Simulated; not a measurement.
# The cost of calculations on Al15BO24

The system is a supercell of composition Al15BO24 with a charge of −1 per cell. A run at the HSE06 level (40 atoms, 1×1×1 shifted k mesh) finished in 56 s, on one NVIDIA H100 GPU and 4 threads of an AMD EPYC 7R13 (Zen 3).

Cell: 40 atoms, edges of 5.139, 10.279 and 10.279 Å, angles of 55.3°, 8.56 Å³ per atom. Single points with forces, populations and analysis of states, computed with an electronic-structure code. Settings: a 1×1×1 shifted k mesh; spin-polarised; symmetry off.

| Method | Basis | Gap (eV) | Largest force (eV/Å) | Net moment (μB) | Wall time | Hardware |
| --- | --- | --- | --- | --- | --- | --- |
| r²SCAN | PAW, 500 eV | 1.86 | 0.400 | 1.00 | 35 s | 4 threads, AMD EPYC 7R13 (Zen 3) |
| HSE06 | PAW, 420 eV | 2.58 | 0.265 | 1.00 | 56 s | 1 × NVIDIA H100 + 4 threads, AMD EPYC 7R13 (Zen 3) |

No ratio is drawn from the two times, since the runs differ in hardware and settings. A busy host probably lengthened the run of HSE06.

The HSE06 run was launched with `dft run in.yaml --threads 4 --pin off --max-ram 61750MiB --runs-dir r --events-out ev --progress --plain --backend cuda --devices 0, --max-vram 37GiB`.

Times are wall-clock times, each measured once on a host shared with other jobs, which makes it rough. Other jobs may have used the GPU too. The times of the program are those of a development build of December 2026. With spin, its times can include a search for a lower state. Gaps lie between the cell's highest filled and lowest empty level on the k mesh. The 1×1×1 mesh is coarse, and a denser one would cost more. Results belong to these settings; their convergence is not shown here.
